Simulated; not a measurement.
Timings for C4H8F: HF and r²SCAN

C4H8F (SMILES CCC[CH+]F) has 13 atoms, and is taken here with a charge of +1 and with spin multiplicity 1. A run at the r²SCAN-D4/def2-SVP level (110 basis functions) took 2.0 s, on 2 threads of an Intel Xeon at 2.7 GHz. Every run below took under ten seconds.

Neighbour distances: C–F 1.29 Å, C–C 1.42 to 1.59 Å, C–H 1.08 to 1.11 Å. Single points, computed with an electronic-structure code. Each run used 2 threads of an Intel Xeon at 2.7 GHz.

Method     Basis                     Energy (hartree)  Wall time  Notes
r²SCAN-D4  def2-SVP (110 functions)  −256.40801        2.0 s      no search from other starts
HF         STO-3G (33 functions)     −252.03836        0.31 s

No ratio is drawn from the two times, since the runs differ in settings.

The r²SCAN-D4/def2-SVP run was launched with:
    dft run input.yaml --threads 2 --pin off --max-ram 4350MiB --events-out events.jsonl --progress --plain --runs-dir runs

Times are wall-clock times, each measured once on a host shared with other jobs, which makes it rough. The times of the program are those of a development build of December 2026. Unless noted, its times include a search for a lower state from other starts. Results belong to these settings; their convergence is not shown here.
